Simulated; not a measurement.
# The cost of calculations on C3H6K

C3H6K (SMILES C[C+](C)[K]) has 10 atoms, and is taken here with a charge of +1 and with spin multiplicity 1. A run at the PBE0/def2-TZVPD level (201 basis functions) needed 3.3 s, on 2 threads of an Arm Neoverse V2.

Neighbour distances: K–C 2.81 Å, C–C 1.45 to 1.46 Å, C–H 1.09 to 1.10 Å. Single points, run with an electronic-structure code. Each one ran with 2 threads of an AMD EPYC (Zen 3).

| Method | Basis | Energy (hartree) | Wall time | Notes |
| --- | --- | --- | --- | --- |
| r²SCAN-D4 | def2-SVP (96 functions) | −717.30554 | 6.3 s | no search from other starts |
| HF | STO-3G (34 functions) | −708.62751 | 0.88 s |  |

No cost ratio is given, since the runs differ in settings.

Another geometry was used too. Neighbour distances: K–C 2.66 Å, C–C 1.51 Å, C–H 1.11 to 1.13 Å. Single point, run with an electronic-structure code. Settings: def2-TZVPD (201 functions). PBE0 took 3.3 s on 2 threads of an Arm Neoverse V2. Result: energy −717.29472 hartree.

The PBE0/def2-TZVPD run was launched with `dft run input.yaml --threads 2 --pin off --max-ram 4350MiB --events-out events.jsonl --progress --plain --runs-dir runs`.

Each time is the wall time of a single run on a shared host, where other jobs can slow it. The times of the program are those of a development build of December 2026. Unless noted, its times include a search for a lower state from other starts. The results hold for the settings shown, and need not be converged.
